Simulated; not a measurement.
Si3Te2: results and run times by method

Si3Te2 has 5 atoms, and is taken here as neutral and with spin multiplicity 3, which need not be its ground state. A run at the B2PLYP/def2-TZVP level (211 basis functions) took 15 s, on 4 threads of an Arm Neoverse V2, building on an earlier run. Every run below took under a minute.

Neighbour distances: Si–Te 2.60 to 2.71 Å, Si–Si 2.43 Å. Single points, computed with an electronic-structure code. Settings: unrestricted; no search from other starts. Each one ran with 4 threads of an Arm Neoverse V2.

Method     Basis                      Energy (hartree)  Wall time  Notes
PBE-D4     def2-TZVP (211 functions)  −1404.17572       5.0 s      core potential; started from an earlier run
r²SCAN-D4  def2-TZVP (211 functions)  −1404.72956       15 s       core potential; started from an earlier run
HF         STO-3G (81 functions)      −13951.09687      1.8 s
PBE0-D4    def2-TZVP (211 functions)  −1404.27033       12 s       core potential; started from an earlier run
ωB97M-V    def2-TZVP (211 functions)  −1404.47151       28 s       core potential; started from an earlier run
B2PLYP     def2-TZVP (211 functions)  −1403.87129       15 s       23 frozen orbitals; core potential; started from an earlier run

No ratio to PBE-D4/def2-TZVP is drawn for the higher levels, because of a start from an earlier run.

The B2PLYP/def2-TZVP run was launched with:
    dft run in.yaml --threads 4 --pin off --events-out ev --progress --plain --max-ram 4787MiB

Each time is the wall time of a single run on a shared host, where other jobs can slow it. The program was a development build of December 2026, and later builds may differ in speed. Results belong to these settings; their convergence is not shown here.
